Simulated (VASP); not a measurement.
# HoSe: results and run times by method

The system is a crystal of composition HoSe. A run at the r²SCAN+U level (2 atoms, 6×6×5 k mesh) needed 20 min in VASP, with 1 MPI rank on an Intel Xeon Platinum 8488C (Sapphire Rapids).

Cell: 2 atoms, space group P-6m2, edges of 3.836, 3.836 and 3.744 Å, angles of 90°, 90° and 120°, 23.86 Å³ per atom. Single points with forces, stress and populations, run with VASP 6.6.1. Settings: spin-polarised.

| Method | Basis | k mesh | Gap (eV) | Pressure (GPa) | Net moment (μB) | Wall time | Hardware | Notes |
| --- | --- | --- | --- | --- | --- | --- | --- | --- |
| PBE | PAW (Ho, Se), 600 eV | 8×8×7 | none | 5.0 | 3.19 | 6.9 min | 1 MPI rank, AMD EPYC 7R13 (Zen 3) |  |
| r²SCAN+U | PAW (Ho, Se), 520 eV | 6×6×5 | none | 1.1 | 3.18 | 20 min | 1 MPI rank, Intel Xeon Platinum 8488C (Sapphire Rapids) | U = 5 eV on Ho |

No ratio is drawn from the two times, since the runs differ in hardware and settings. A busy host probably lengthened the run of PBE.

The r²SCAN+U run was launched with `mpirun -np 1 vasp_std > vasp.out`.

Each time is the wall time of a single run on a shared host, where other jobs can slow it. Some runs may not have reached the lowest state. The results hold for the settings shown, and need not be converged.
